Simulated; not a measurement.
# What r²SCAN and CCSD(T) cost for C4H8GaN

C4H8GaN has 14 atoms, and is taken here as neutral and with spin multiplicity 1. A run at the CCSD(T)/def2-SVP level (142 basis functions) needed 34 s, on 4 threads of an Arm Neoverse V1. Every run below took under a minute.

Neighbour distances: Ga–N 1.90 Å, C–N 1.45 Å, C–C 1.33 to 1.52 Å, C–H 1.09 to 1.11 Å. Single points, run with an electronic-structure code. Each run used 4 threads of an Arm Neoverse V1.

| Method | Basis | Energy (hartree) | Correlation energy (hartree) | Wall time | Notes |
| --- | --- | --- | --- | --- | --- |
| MP2 | def2-TZVPP (315 functions) | −2134.96563 | −1.08878 | 9.9 s | 14 frozen orbitals |
| CCSD(T) | def2-SVP (142 functions) | −2134.39984 | −1.00279 | 34 s | 14 frozen orbitals |

No cost ratio is given, since the runs differ in settings.

Another geometry was used too. Neighbour distances: Ga–N 1.92 Å, C–N 1.45 Å, C–C 1.32 to 1.51 Å, C–H 1.08 to 1.10 Å. Single point, computed with an electronic-structure code. Settings: def2-SVP (142 functions); no search from other starts. r²SCAN-D4 took 2.4 s on 4 threads of an Arm Neoverse V1. Result: energy −2136.27686 hartree.

The CCSD(T)/def2-SVP run was launched with `dft run input.yaml --threads 4 --pin off --max-ram 7830MiB --events-out events.jsonl --progress --plain --runs-dir runs`.

Each time is the wall time of a single run on a host shared with other jobs, which makes it rough. The times of the program are those of a development build of December 2026. Unless noted, its times include a search for a lower state from other starts. Results belong to these settings; their convergence is not shown here.
